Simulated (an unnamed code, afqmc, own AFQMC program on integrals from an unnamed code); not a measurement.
# The cost of calculations on PH3O3

PH3O3 has 7 atoms, and is taken here as neutral and with spin multiplicity 3, which need not be its ground state.

Neighbour distances: P–O 1.64 to 1.74 Å, O–H 0.97 Å. Single points, run with the unnamed code. Settings: unrestricted.

| Method | Basis | Energy (hartree) | Correlation energy (hartree) | Wall time | Hardware | Notes |
| --- | --- | --- | --- | --- | --- | --- |
| PBE | def2-TZVP (148 functions) | −568.51643 | – | 1.9 s | 2 threads, AMD EPYC 7R13 (Zen 3) |  |
| r²SCAN | def2-TZVP (148 functions) | −568.77585 | – | 3.4 s | 2 threads, AMD EPYC 7R13 (Zen 3) |  |
| B3LYP | def2-TZVP (148 functions) | −568.91904 | – | 2.3 s | 2 threads, AMD EPYC 7R13 (Zen 3) |  |
| PBE0 | def2-TZVP (148 functions) | −568.53474 | – | 2.5 s | 2 threads, AMD EPYC 7R13 (Zen 3) |  |
| ωB97M-V | def2-TZVP (148 functions) | −568.80688 | – | 8.0 s | 2 threads, AMD EPYC 7R13 (Zen 3) |  |
| B2PLYP | def2-TZVP (148 functions) | −568.62899 | – | 4.0 s | 2 threads, AMD EPYC 7R13 (Zen 3) | 8 frozen orbitals |
| CCSD(T) | def2-TZVPP (177 functions) | −568.06044 | −0.90342 | 7.0 s | 1 × NVIDIA H100 + 2 threads, AMD EPYC 7R13 (Zen 3) | 8 frozen orbitals |
| CCSD(T) | def2-QZVPP (331 functions) | −568.15051 | −0.97166 | 22 s | 1 × NVIDIA H100 + 2 threads, AMD EPYC 7R13 (Zen 3) | 8 frozen orbitals |

No ratio to PBE/def2-TZVP is drawn for the higher levels, because of different hardware or settings or searches for a lower state.

The geometry is the same as above. Single point, run with afqmc (an in-house AFQMC program). Settings: def2-TZVP (148 functions); unrestricted; 26 correlated electrons; integrals made beforehand. AFQMC/CISD (phaseless, with the CISD trial state; statistical error 0.50 millihartree) result: energy −568.04455 hartree.

Neighbour distances at the start: P–O 1.59 Å, O–H 0.95 to 0.96 Å. Geometry optimisation, run with the unnamed code. Settings: def2-SVP (75 functions); unrestricted. PBE0 took 46 s on one NVIDIA H100 GPU and 2 threads of an AMD EPYC 7R13 (Zen 3). Result: energy −568.11374 hartree, dipole 1.53 D.

The AFQMC/CISD/def2-TZVP run was launched with `afqmc ham --method phaseless --trial cisd --walkers 400 --populations 10 --least-time 60 --time-step 0.005 --steps-per-block 50 --equilibration-blocks 28 --max-blocks 4000 --target-error 0.0003 --factor-cut 1e-05 --start spin_pure --seed 2720 --release-times 0.21,0.42,0.63,0.9 --release-step 0.03 --release-every 5 --taylor-order 6`.

Times are wall-clock times, each measured once on a host shared with other jobs, which makes it rough. Other jobs may have used the GPU too. The unnamed code was a development build of December 2026, and later builds may differ in speed. Unless noted, its times include a search for a lower state from other starts. Results belong to these settings; their convergence is not shown here.
